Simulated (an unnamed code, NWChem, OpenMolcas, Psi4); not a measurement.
# What PBE and CCSD(T) cost for InNH2Cl

InNH2Cl has 5 atoms, and is taken here with a charge of +1 and with spin multiplicity 1. A run at the CCSD(T)/def2-SVP level (68 basis functions) needed 9.6 s in the unnamed code, on 1 thread of an Arm Neoverse V1.

Neighbour distances: In–Cl 2.37 Å, In–N 2.07 Å, N–H 1.01 to 1.02 Å. Single points, computed with the unnamed code. Settings: def2-SVP (68 functions); core potential. Each one ran with 1 thread of an Arm Neoverse V1.

| Method | Energy (hartree) | Correlation energy (hartree) | HOMO–LUMO gap (eV) | Wall time | Notes |
| --- | --- | --- | --- | --- | --- |
| PBE | −705.57559 | – | 1.29 | 5.1 s |  |
| revPBE | −705.78194 | – | 1.33 | 5.1 s |  |
| r²SCAN | −705.83272 | – | 1.60 | 9.6 s |  |
| HF | −703.87188 | – | 8.94 | 1.8 s |  |
| B3LYP | −705.90267 | – | 2.75 | 5.4 s |  |
| PBE0 | −705.60534 | – | 3.20 | 5.7 s |  |
| ωB97M-V | −705.71965 | – | 7.24 | 62 s |  |
| B2PLYP | −705.34833 | – | – | 9.0 s | 10 frozen orbitals |
| MP2 | −704.25308 | −0.38120 | – | 2.1 s | 10 frozen orbitals |
| RPA@PBE | −704.46305 | −0.63654 | – | 9.0 s | 10 frozen orbitals |
| CCSD(T) | −704.29487 | −0.42299 | – | 9.6 s | 10 frozen orbitals |

At the same numerical settings on the same kind of machine, ωB97M-V took about 6.5 times as long as r²SCAN. No ratio to r²SCAN is drawn for some of the others, because of different settings or searches for a lower state. MP2 gives 90 % of the correlation energy of CCSD(T).

The geometry is the same as above. Single points, computed with Psi4 1.11. Settings: def2-SVP (68 functions); core potential. Each run used 1 thread of an Intel Xeon at 2.5 GHz (Skylake/Cascade Lake).

| Method | Energy (hartree) | Correlation energy (hartree) | HOMO–LUMO gap (eV) | Notes |
| --- | --- | --- | --- | --- |
| revPBE | −705.78194 | – | 1.33 | also forces |
| r²SCAN | −705.83281 | – | 1.60 | also forces |
| HF | −703.87188 | – | 8.94 | also forces |
| PBE0 | −705.60534 | – | 3.20 | also forces |
| B2PLYP | −705.34833 | – | – | 10 frozen orbitals; density fitting for correlation |
| MP2 | −704.25308 | −0.38120 | – | 10 frozen orbitals |
| MP3 | −704.27101 | −0.39913 | – | 10 frozen orbitals |
| CCSD(T) | −704.29487 | −0.42299 | – | 10 frozen orbitals |

MP2 gives 90 % of the correlation energy of CCSD(T).

The geometry is the same as above. Single points, computed with OpenMolcas 26.06. Settings: def2-SVP (68 functions); core potential. Each run used 1 thread of an Intel Xeon 6975P-C (Granite Rapids).

| Method | Energy (hartree) | Correlation energy (hartree) | HOMO–LUMO gap (eV) | Notes |
| --- | --- | --- | --- | --- |
| PBE | −705.57560 | – | 1.29 |  |
| r²SCAN | −705.83262 | – | 1.60 |  |
| HF | −703.87188 | – | 8.94 |  |
| B3LYP | −705.90267 | – | 2.75 |  |
| B2PLYP | −705.34833 | – | – | 10 frozen orbitals |
| MP2 | −704.25308 | −0.38120 | – | 10 frozen orbitals |
| CCSD(T) | −704.29487 | −0.42299 | – | 10 frozen orbitals |

MP2 gives 90 % of the correlation energy of CCSD(T).

The geometry is the same as above. Single points, computed with NWChem 7.3.0. Settings: def2-SVP (68 functions); core potential. Each run used 1 thread of an Intel Xeon at 2.3 GHz.

| Method | Energy (hartree) | Correlation energy (hartree) | HOMO–LUMO gap (eV) | Notes |
| --- | --- | --- | --- | --- |
| PBE | −705.57559 | – | 1.29 |  |
| HF | −703.87188 | – | 8.94 |  |
| PBE0 | −705.60534 | – | 3.20 |  |
| MP2 | −704.25308 | −0.38120 | – | 10 frozen orbitals |
| CCSD(T) | −704.29487 | −0.42299 | – | 10 frozen orbitals |

No ratio to PBE is drawn for PBE0, MP2 or CCSD(T), because of different settings or possibly different loads on the hosts. MP2 gives 90 % of the correlation energy of CCSD(T).

The CCSD(T) (unnamed code) run was launched with `dft run in.yaml --threads 1 --pin off --max-ram 3480MiB --events-out events.jsonl --progress --plain --runs-dir runs`.

Each time is the wall time of a single run on a host shared with other jobs, which makes it rough. The times of the unnamed code are those of a development build of December 2026. Unless noted, its times include a search for a lower state from other starts. Results belong to these settings; their convergence is not shown here.
